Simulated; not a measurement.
# C3H5B: results and run times by method

C3H5B (SMILES CB1C=C1) has 9 atoms, and is taken here as neutral and with spin multiplicity 1. A run at the CCSD(T)/def2-TZVPP level (194 basis functions) took 25 s, on 2 threads of an Intel Xeon Platinum 8375C (Ice Lake). Every run below took under a minute.

Neighbour distances: C–C 1.35 Å, B–C 1.47 to 1.55 Å, C–H 1.08 to 1.10 Å. Single points, run with an electronic-structure code. Each one ran with 2 threads of an Intel Xeon Platinum 8375C (Ice Lake).

| Method | Basis | Energy (hartree) | Correlation energy (hartree) | HOMO–LUMO gap (eV) | Dipole (D) | Wall time | Notes |
| --- | --- | --- | --- | --- | --- | --- | --- |
| BLYP-D4 | def2-TZVPP (194 functions) | −142.11609 | – | 5.10 | – | 1.6 s |  |
| revPBE-D4 | def2-TZVPP (194 functions) | −142.15392 | – | 5.09 | – | 1.4 s |  |
| B97M-V | def2-TZVPP (194 functions) | −142.19878 | – | 5.80 | – | 5.5 s |  |
| r²SCAN-D4 | def2-TZVPP (194 functions) | −142.08623 | – | 5.60 | 0.47 | 2.7 s | also forces |
| HSE06-D4 | def2-TZVPP (194 functions) | −141.98947 | – | 6.69 | – | 2.0 s |  |
| PBE0-D4 | def2-TZVPP (194 functions) | −141.99899 | – | 7.48 | – | 1.9 s |  |
| r²SCAN0-D4 | def2-TZVPP (194 functions) | −142.07569 | – | 7.82 | – | 2.7 s |  |
| PBE-QIDH | def2-TZVPP (194 functions) | −141.96951 | – | – | – | 3.1 s | 4 frozen orbitals |
| MP2 | def2-QZVPP (378 functions) | −141.82369 | −0.61098 | – | – | 12 s | 4 frozen orbitals |
| RPA@PBE | def2-TZVPP (194 functions) | −142.13825 | −0.96333 | – | – | 3.2 s | 4 frozen orbitals |
| CCSD(T) | def2-TZVPP (194 functions) | −141.84053 | −0.63407 | – | – | 25 s | 4 frozen orbitals |

At the same numerical settings on the same kind of machine, PBE-QIDH/def2-TZVPP took about 2.0 times as long as BLYP-D4/def2-TZVPP, RPA@PBE/def2-TZVPP about 2.0 times and CCSD(T)/def2-TZVPP about 16 times. No ratio to BLYP-D4/def2-TZVPP is drawn for r²SCAN-D4/def2-TZVPP or MP2/def2-QZVPP, since the runs differ in settings.

The CCSD(T)/def2-TZVPP run was launched with `dft run in.yaml --threads 2 --pin off --events-out ev --progress --plain --max-ram 4352MiB`.

Each time is the wall time of a single run on a shared host, where other jobs can slow it. The times of the program are those of a development build of December 2026. Unless noted, its times include a search for a lower state from other starts. The results hold for the settings shown, and need not be converged.
